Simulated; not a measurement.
# CH4BNO2: results and run times by method

CH4BNO2 has 9 atoms, and is taken here as neutral and with spin multiplicity 3, which need not be its ground state. A run at the CCSD(T)/def2-SVP level (90 basis functions) needed 2.3 min, on 1 thread of an Arm Neoverse V1. Every run below took under five minutes.

Neighbour distances include: C–O 1.42 Å, B–O 1.39 Å, B–N 1.39 Å, B–C 1.88 Å. Single points, computed with an electronic-structure code. Settings: def2-SVP (90 functions); unrestricted. Each one ran with 1 thread of an Arm Neoverse V1.

| Method | Energy (hartree) | Correlation energy (hartree) | Wall time | Notes |
| --- | --- | --- | --- | --- |
| PBE | −269.89699 | – | 25 s |  |
| SVWN5 | −268.06355 | – | 13 s |  |
| r²SCAN | −270.05659 | – | 42 s |  |
| HF | −268.69897 | – | 8.1 s |  |
| B3LYP | −270.20220 | – | 28 s |  |
| PBE0 | −269.89652 | – | 31 s |  |
| ωB97M-V | −270.09383 | – | 3.2 min |  |
| B2PLYP | −269.93385 | – | 27 s | 5 frozen orbitals |
| MP2 | −269.41729 | −0.71831 | 10 s | 5 frozen orbitals |
| RPA@PBE | −269.79077 | −1.17861 | 58 s | 5 frozen orbitals |
| CCSD(T) | −269.47681 | −0.77784 | 2.3 min | 5 frozen orbitals |

No ratio to PBE is drawn for the higher levels, because of different settings or searches for a lower state. MP2 gives 92 % of the correlation energy of CCSD(T).

The CCSD(T) run was launched with `dft run in.yaml --threads 1 --pin off --max-ram 2610MiB --events-out events.jsonl --progress --plain --runs-dir runs`.

Each time is the wall time of a single run on a host shared with other jobs, which makes it rough. The program was a development build of December 2026, and later builds may differ in speed. Unless noted, its times include a search for a lower state from other starts. Results belong to these settings; their convergence is not shown here.
